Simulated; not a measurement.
# What PBE and MP2 cost for C4Ta4

C4Ta4 has 8 atoms, and is taken here as neutral and with spin multiplicity 1. A run at the MP2/def2-TZVP level (284 basis functions) took 17 s, on 4 threads of an Arm Neoverse V2, building on an earlier run. Every run below took under a minute.

Neighbour distances: Ta–Ta 2.54 to 3.79 Å, Ta–C 1.97 to 2.44 Å, C–C 1.37 Å. Single points, computed with an electronic-structure code. Settings: def2-TZVP (284 functions); no search from other starts; core potential; started from an earlier run. Each one ran with 4 threads of an Arm Neoverse V2.

| Method | Energy (hartree) | Correlation energy (hartree) | HOMO–LUMO gap (eV) | Dipole (D) | Wall time | Notes |
| --- | --- | --- | --- | --- | --- | --- |
| PBE-D4 | −380.35130 | – | 0.42 | 3.61 | 8.0 s | also forces |
| r²SCAN-D4 | −380.39315 | – | 0.58 | – | 16 s |  |
| HF | −376.68513 | – | 4.82 | – | 22 s |  |
| HSE06-D4 | −380.11818 | – | 0.94 | – | 11 s |  |
| PBE0-D4 | −380.12487 | – | 1.65 | – | 14 s |  |
| MP2 | −379.01408 | −2.32895 | – | – | 17 s | 4 frozen orbitals |

No ratio to PBE-D4 is drawn for the higher levels, since the runs differ in settings.

The MP2 run was launched with `dft run in.yaml --threads 4 --pin off --events-out ev --progress --plain --max-ram 4787MiB`.

Times are wall-clock times, each measured once on a host shared with other jobs, which makes it rough. The program was a development build of December 2026, and later builds may differ in speed. The results hold for the settings shown, and need not be converged.
